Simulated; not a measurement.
# Timings for Ca15MgO16: PBEsol and HSE06

The system is a periodic cell of composition Ca15MgO16. A run at the HSE06 level (64 atoms, 1×1×1 k mesh) took 3.4 min, on 7 threads of an Arm Neoverse V2. Every run below took under five minutes.

Cell: 64 atoms, space group Cmmm, edges of 9.478 Å, angles of 90°, 13.30 Å³ per atom. Single point with forces, populations and analysis of states, computed with an electronic-structure code. Settings: plane waves to 420 eV with PAW; a 1×1×1 k mesh; no spin polarisation. HSE06 took 3.4 min on 7 threads of an Arm Neoverse V2. Result: gap 5.37 eV, largest force 0.106 eV/Å.

Starting cell: 64 atoms, edges of 9.469 Å, angles of 90°, 13.26 Å³ per atom. Relaxation of the atoms and part of the cell, computed with an electronic-structure code. Further output: populations. Settings: plane waves to 420 eV with PAW; a 1×1×1 shifted k mesh; no spin polarisation; symmetry off. PBEsol took 49 s on 7 threads of an Arm Neoverse V2. Result: relaxed volume 13.30 Å³/atom, gap 4.36 eV.

Times are wall-clock times, each measured once on a host shared with other jobs, which makes it rough. The times of the program are those of a development build of December 2026. Gaps are read on the k mesh, which can miss the band edges. The results hold for the settings shown, and need not be converged.
